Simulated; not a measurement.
The cost of calculations on NaBaPdH3

The system is a crystal of composition NaBaPdH3. A run at the r²SCAN level (12 atoms, 6×6×5 k mesh) took 30 s, on 1 thread of an Arm Neoverse V2. Every run below took under five minutes.

Cell: 12 atoms, space group P6_3/mmc, edges of 6.048, 6.048 and 6.061 Å, angles of 90°, 90° and 120°, 16.00 Å³ per atom. Single points with forces, stress, populations and field gradients, run with an electronic-structure code. Settings: a 6×6×5 k mesh. Each one ran with 1 thread of an Arm Neoverse V2.

Method   Basis                           Gap (eV)  Pressure (GPa)  Largest force (eV/Å)  Wall time  Notes
PBE+SOC  fully relativistic PAW, 420 eV  1.53      0.9             0.004                 2.4 min    noncollinear spin; also fields on a grid
r²SCAN   PAW, 500 eV                     1.86      0.1             0.048                 30 s       no spin polarisation

No cost ratio is given, since the runs differ in settings.

The r²SCAN run was launched with:
    dft run input.yaml --threads 1 --pin off --max-ram 2560MiB --backend cpu --events-out ev --progress --plain --runs-dir out

Each time is the wall time of a single run on a host shared with other jobs, which makes it rough. The program was a development build of December 2026, and later builds may differ in speed. With spin, its times can include a search for a lower state. Gaps are read on the k mesh, which can miss the band edges. Results belong to these settings; their convergence is not shown here.
